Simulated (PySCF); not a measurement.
# The cost of calculations on C7H10S

C7H10S (SMILES CC(C)c1cccs1) has 18 atoms, and is taken here as neutral and with spin multiplicity 1. An NMR calculation at the PBE0/pcSseg-1 level (193 basis functions) took 38 s in PySCF, on 1 thread of an Arm Neoverse V1. Every run below took under a minute.

Neighbour distances: C–S 1.72 to 1.74 Å, C–C 1.35 to 1.53 Å, C–H 1.07 to 1.10 Å. NMR calculations, computed with PySCF 2.14.0 (with in-house routines). Settings: density fitting. Each run used 1 thread of an Arm Neoverse V1.

| Method | Basis | Mean C shielding (ppm) | Mean H shielding (ppm) | HOMO–LUMO gap (eV) | Wall time | Notes |
| --- | --- | --- | --- | --- | --- | --- |
| revPBE | 6-31++G** (208 functions) | 109.8 | 28.61 | 4.38 | 58 s |  |
| B97-2 | pcSseg-1 (193 functions) | 95.0 | 28.62 | 6.03 | 27 s |  |
| PBE0 | pcSseg-1 (193 functions) | 93.9 | 28.50 | 6.33 | 38 s | also field gradients and fields on a grid |

No ratio to revPBE/6-31++G** is drawn for B97-2/pcSseg-1 or PBE0/pcSseg-1, since the runs differ in settings.

Times are wall-clock times, each measured once on a host shared with other jobs, which makes it rough. The results hold for the settings shown, and need not be converged.
